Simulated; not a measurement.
# The cost of calculations on C2H4NSi

C2H4NSi (SMILES C[SiH]C#N) has 8 atoms, and is taken here as neutral and with spin multiplicity 2. A run at the CCSD(T)/def2-QZVPP level (361 basis functions) finished in 38 s, on one NVIDIA H100 GPU and 2 threads of an AMD EPYC 7R13 (Zen 3). Every run below took under a minute.

Neighbour distances: Si–C 1.84 to 1.86 Å, C–N 1.16 Å, Si–H 1.48 Å, C–H 1.09 Å. Single points, computed with an electronic-structure code. Settings: unrestricted.

| Method | Basis | Energy (hartree) | Correlation energy (hartree) | Dipole (D) | Wall time | Hardware | Notes |
| --- | --- | --- | --- | --- | --- | --- | --- |
| LDA | def2-TZVPP (191 functions) | −420.52416 | – | – | 2.0 s | 2 threads, AMD EPYC 7R13 (Zen 3) |  |
| revPBE-D4 | def2-TZVPP (191 functions) | −422.79856 | – | – | 3.4 s | 2 threads, AMD EPYC 7R13 (Zen 3) |  |
| B97M-V | def2-TZVPP (191 functions) | −422.79329 | – | – | 11 s | 2 threads, AMD EPYC 7R13 (Zen 3) |  |
| r²SCAN-D4 | def2-TZVPP (191 functions) | −422.77328 | – | 4.11 | 6.5 s | 2 threads, AMD EPYC 7R13 (Zen 3) | also forces |
| BHLYP-D4 | def2-TZVPP (191 functions) | −422.80203 | – | – | 3.9 s | 2 threads, AMD EPYC 7R13 (Zen 3) |  |
| HSE06-D4 | def2-TZVPP (191 functions) | −422.58075 | – | – | 4.2 s | 2 threads, AMD EPYC 7R13 (Zen 3) |  |
| PBE0-D4 | def2-TZVPP (191 functions) | −422.59498 | – | – | 4.1 s | 2 threads, AMD EPYC 7R13 (Zen 3) |  |
| B2PLYP | def2-TZVPP (191 functions) | −422.64621 | – | – | 6.5 s | 2 threads, AMD EPYC 7R13 (Zen 3) | 8 frozen orbitals |
| RPA@PBE | def2-TZVPP (191 functions) | −422.45619 | −1.01939 | – | 7.0 s | 2 threads, AMD EPYC 7R13 (Zen 3) | 8 frozen orbitals |
| CCSD(T) | def2-TZVPP (191 functions) | −422.15133 | −0.66860 | – | 6.0 s | 1 × NVIDIA H100 + 2 threads, AMD EPYC 7R13 (Zen 3) | 8 frozen orbitals |
| CCSD(T) | def2-QZVPP (361 functions) | −422.20191 | −0.70485 | – | 38 s | 1 × NVIDIA H100 + 2 threads, AMD EPYC 7R13 (Zen 3) | 8 frozen orbitals |

No ratio to LDA/def2-TZVPP is drawn for the higher levels, because of different hardware or settings or searches for a lower state.

Neighbour distances at the start: Si–C 1.79 to 1.85 Å, C–N 1.24 Å, Si–H 1.44 Å, C–H 1.09 to 1.16 Å. Geometry optimisations, computed with an electronic-structure code. Settings: def2-SVP (80 functions); unrestricted.

| Method | Energy (hartree) | Dipole (D) | Wall time | Hardware |
| --- | --- | --- | --- | --- |
| PBE-D4 | −422.30624 | 3.81 | 8.0 s | 2 threads, AMD EPYC 7R13 (Zen 3) |
| r²SCAN | −422.51438 | 3.94 | 22 s | 2 threads, Arm Neoverse V2 |
| B3LYP-D4 | −422.65006 | 3.84 | 13 s | 2 threads, Arm Neoverse V2 |

No ratio to PBE-D4 is drawn for r²SCAN or B3LYP-D4, since the runs differ in hardware and settings.

The CCSD(T)/def2-QZVPP run was launched with `dft run in.yaml --threads 2 --pin off --events-out ev --progress --plain --max-ram 20480MiB --backend cuda --devices 0, --max-vram 18GiB`.

Each time is the wall time of a single run on a shared host, where other jobs can slow it. Other jobs may have used the GPU too. The times of the program are those of a development build of December 2026. Unless noted, its times include a search for a lower state from other starts. The results hold for the settings shown, and need not be converged.
